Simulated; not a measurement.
# LaNiGa2: results and run times by method

The system is a crystal of composition LaNiGa2. A run at the r²SCAN level (8 atoms, 8×8×8 k mesh) took 3.7 min, on 2 threads of an Intel Xeon at 2.5 GHz (Skylake/Cascade Lake). Every run below took under five minutes.

Cell: 8 atoms, space group Cmmm, edges of 4.235, 4.243 and 9.015 Å, angles of 90°, 103.6° and 90°, 19.68 Å³ per atom. Single points with forces, stress, Bader charges and fields on a grid, computed with an electronic-structure code. Settings: plane waves to 500 eV with PAW; an 8×8×8 k mesh; no spin polarisation. Hardware for each run: 2 threads of an Intel Xeon at 2.5 GHz (Skylake/Cascade Lake).
- PBE: 3.3 min; no gap, pressure 2.0 GPa, largest force 0.293 eV/Å
- r²SCAN: 3.7 min; no gap, pressure 0.4 GPa, largest force 0.111 eV/Å

No ratio is drawn from the two times, since the runs differ in settings.

The r²SCAN run was launched with `dft run input.yaml --threads 2 --pin off --max-ram 4096MiB --backend cpu --events-out ev --progress --plain --runs-dir out`.

Each time is the wall time of a single run on a shared host, where other jobs can slow it. The program was a development build of December 2026, and later builds may differ in speed. Results belong to these settings; their convergence is not shown here.
